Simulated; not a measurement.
Timings for C3H2AlMg: HF and r²SCAN

C3H2AlMg has 7 atoms, and is taken here with a charge of −1 and with spin multiplicity 1. A run at the r²SCAN-D4/def2-SVPD level (121 basis functions) needed 2.1 s, on 2 threads of an Arm Neoverse V2. Every run below took under ten seconds.

Neighbour distances include: Mg–Al 2.72 Å, Al–C 2.02 to 2.21 Å, Mg–C 2.07 to 2.63 Å, C–C 1.32 to 1.35 Å. No bond of normal length joins C3HAlMg and H, which come within 2.15 Å. Single points, run with an electronic-structure code. Each run used 2 threads of an Arm Neoverse V2.

Method     Basis                      Energy (hartree)  Wall time  Notes
r²SCAN-D4  def2-SVPD (121 functions)  −557.56178        2.1 s      no search from other starts
HF         STO-3G (35 functions)      −548.99027        0.12 s

No cost ratio is given, since the runs differ in settings.

The r²SCAN-D4/def2-SVPD run was launched with:
    dft run input.yaml --threads 2 --pin off --max-ram 4350MiB --events-out events.jsonl --progress --plain --runs-dir runs

Times are wall-clock times, each measured once on a host shared with other jobs, which makes it rough. The times of the program are those of a development build of December 2026. Unless noted, its times include a search for a lower state from other starts. Results belong to these settings; their convergence is not shown here.
